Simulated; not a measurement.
# C4H3BrOSe at 3 levels of theory: results, times and hardware

C4H3BrOSe (SMILES Oc1cc(Br)c[se]1) has 10 atoms, and is taken here as neutral and with spin multiplicity 1. A run at the CCSD(T)/def2-SVP level (149 basis functions) finished in 89 s, on 2 threads of an Arm Neoverse V1. Every run below took under five minutes.

Neighbour distances include: C–Br 1.88 Å, C–Se 1.86 to 1.87 Å, C–O 1.34 Å, C–C 1.36 to 1.43 Å. Single points, computed with an electronic-structure code. Hardware for each run: 2 threads of an Arm Neoverse V1.

| Method | Basis | Energy (hartree) | Correlation energy (hartree) | Wall time | Notes |
| --- | --- | --- | --- | --- | --- |
| MP2 | def2-TZVPP (293 functions) | −5201.80293 | −1.41709 | 20 s | 23 frozen orbitals |
| CCSD(T) | def2-SVP (149 functions) | −5200.73764 | −1.23127 | 89 s | 23 frozen orbitals |

No cost ratio is given, since the runs differ in settings.

Another geometry was used too. Neighbour distances include: C–Br 1.90 Å, C–Se 1.87 Å, C–O 1.35 Å, C–C 1.35 to 1.42 Å. Single point, computed with an electronic-structure code. Settings: def2-SVP (149 functions); no search from other starts. r²SCAN-D4 took 4.2 s on 2 threads of an Arm Neoverse V1. Result: energy −5204.22461 hartree, HOMO–LUMO gap 4.27 eV.

The CCSD(T)/def2-SVP run was launched with `dft run input.yaml --threads 2 --pin off --max-ram 5220MiB --events-out events.jsonl --progress --plain --runs-dir runs`.

Times are wall-clock times, each measured once on a shared host, where other jobs can slow it. The program was a development build of December 2026, and later builds may differ in speed. Unless noted, its times include a search for a lower state from other starts. Results belong to these settings; their convergence is not shown here.
